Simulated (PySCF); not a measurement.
# The cost of calculations on C2H3LuN

C2H3LuN has 7 atoms, and is taken here with a charge of +3 and with spin multiplicity 1. A run at the TPSSh level (90 basis functions) finished in 9.0 s in PySCF, on 2 threads of an Intel Xeon Platinum 8259CL (Cascade Lake), building on an earlier run. Every run below took under ten seconds.

Neighbour distances include: Lu–N 2.07 Å, Lu–C 3.27 Å, C–N 1.21 Å, C–C 1.39 Å. Single points with forces, run with PySCF 2.14.0. Settings: Lu lcecp-1-SVP with ECP60, N def2-SVP, C def2-SVP, H def2-SVP (90 functions); density fitting; 14 f electrons in the core, outside the multiplicity; started from an earlier run. Each run used 2 threads of an Intel Xeon Platinum 8259CL (Cascade Lake).
- BLYP: 7.4 s; energy −171.29728 hartree, HOMO–LUMO gap 3.17 eV
- HF: 2.4 s; energy −170.20808 hartree, HOMO–LUMO gap 11.28 eV
- TPSSh: 9.0 s; energy −171.37578 hartree, HOMO–LUMO gap 4.54 eV
- ωB97X: 7.4 s; energy −171.33113 hartree, HOMO–LUMO gap 10.13 eV

No ratio to BLYP is drawn for TPSSh or ωB97X, because of a start from an earlier run.

The TPSSh run was launched with `OMP_NUM_THREADS=2 python run.py`.

Each time is the wall time of a single run on a host shared with other jobs, which makes it rough. Results belong to these settings; their convergence is not shown here.
